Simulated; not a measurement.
C2H3ClFGa at 11 levels of theory: results, times and hardware

C2H3ClFGa (SMILES F[C]1(Cl)[CH2][GaH]1) has 8 atoms, and is taken here as neutral and with spin multiplicity 1. A run at the CCSD(T)/def2-TZVPP level (225 basis functions) needed 57 s, on 4 threads of an Intel Xeon Platinum 8488C (Sapphire Rapids). Every run below took under a minute.

Neighbour distances include: Ga–C 1.95 to 1.97 Å, C–Cl 1.80 Å, C–F 1.35 Å, C–C 1.52 Å. Single points, computed with an electronic-structure code. Each run used 4 threads of an Intel Xeon Platinum 8488C (Sapphire Rapids).

Method      Basis                       Energy (hartree)  Correlation energy (hartree)  HOMO–LUMO gap (eV)  Dipole (D)  Wall time  Notes
BLYP-D4     def2-TZVPP (225 functions)  −2562.95947       –                             2.60                –           1.1 s
revPBE-D4   def2-TZVPP (225 functions)  −2562.66384       –                             2.71                –           1.1 s
B97M-V      def2-TZVPP (225 functions)  −2562.39857       –                             2.96                –           3.7 s
r²SCAN-D4   def2-TZVPP (225 functions)  −2562.79474       –                             3.12                2.93        2.3 s      also forces
HSE06-D4    def2-TZVPP (225 functions)  −2562.31614       –                             3.79                –           2.0 s
PBE0-D4     def2-TZVPP (225 functions)  −2562.33293       –                             4.55                –           1.8 s
r²SCANh-D4  def2-TZVPP (225 functions)  −2562.77180       –                             3.81                –           2.6 s
B2PLYP      def2-TZVPP (225 functions)  −2562.29765       –                             –                   –           2.9 s      17 frozen orbitals
MP2         def2-QZVPP (420 functions)  −2561.02511       −1.31075                      –                   –           12 s       17 frozen orbitals
RPA@PBE     def2-TZVPP (225 functions)  −2561.13802       −1.56465                      –                   –           2.6 s      17 frozen orbitals
CCSD(T)     def2-TZVPP (225 functions)  −2560.71898       −1.06538                      –                   –           57 s       17 frozen orbitals

On like hardware and at like settings, B2PLYP/def2-TZVPP took about 2.5 times as long as BLYP-D4/def2-TZVPP, RPA@PBE/def2-TZVPP about 2.3 times and CCSD(T)/def2-TZVPP about 50 times. No ratio to BLYP-D4/def2-TZVPP is drawn for r²SCAN-D4/def2-TZVPP or MP2/def2-QZVPP, since the runs differ in settings.

The CCSD(T)/def2-TZVPP run was launched with:
    dft run in.yaml --threads 4 --pin off --events-out ev --progress --plain --max-ram 10444MiB

Each time is the wall time of a single run on a host shared with other jobs, which makes it rough. The times of the program are those of a development build of December 2026. Unless noted, its times include a search for a lower state from other starts. Results belong to these settings; their convergence is not shown here.
